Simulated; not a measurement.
# What PBE and CCSD(T) cost for CH7OSi

CH7OSi has 10 atoms, and is taken here with a charge of +1 and with spin multiplicity 1. A run at the CCSD(T)/def2-TZVPP level (202 basis functions) finished in 63 s, on 2 threads of an Arm Neoverse V1. Every run below took under five minutes.

Neighbour distances include: Si–O 1.84 Å, C–O 1.47 Å, Si–H 1.51 Å, O–H 0.97 Å. No bond of normal length joins CH5OSi, H and H, which come within 0.78 Å. Single points, computed with an electronic-structure code. Settings: def2-TZVPP (202 functions). Hardware for each run: 2 threads of an Arm Neoverse V1.

| Method | Energy (hartree) | Correlation energy (hartree) | HOMO–LUMO gap (eV) | Wall time | Notes |
| --- | --- | --- | --- | --- | --- |
| PBE-D4 | −406.45819 | – | – | 2.4 s |  |
| r²SCAN-D4 | −406.65105 | – | – | 4.9 s |  |
| B3LYP-D4 | −406.78823 | – | – | 3.4 s |  |
| PBE0-D4 | −406.49292 | – | 6.05 | 3.3 s |  |
| ωB97M-V | −406.66822 | – | – | 11 s |  |
| CCSD(T) | −406.08321 | −0.60962 | – | 63 s | 7 frozen orbitals |

At the same numerical settings on the same kind of machine, r²SCAN-D4 took about 2.0 times as long as PBE-D4, ωB97M-V about 4.4 times and CCSD(T) about 26 times.

The CCSD(T) run was launched with `dft run in.yaml --threads 2 --pin off --events-out ev --progress --plain --max-ram 4352MiB`.

Times are wall-clock times, each measured once on a host shared with other jobs, which makes it rough. The times of the program are those of a development build of December 2026. Unless noted, its times include a search for a lower state from other starts. Results belong to these settings; their convergence is not shown here.
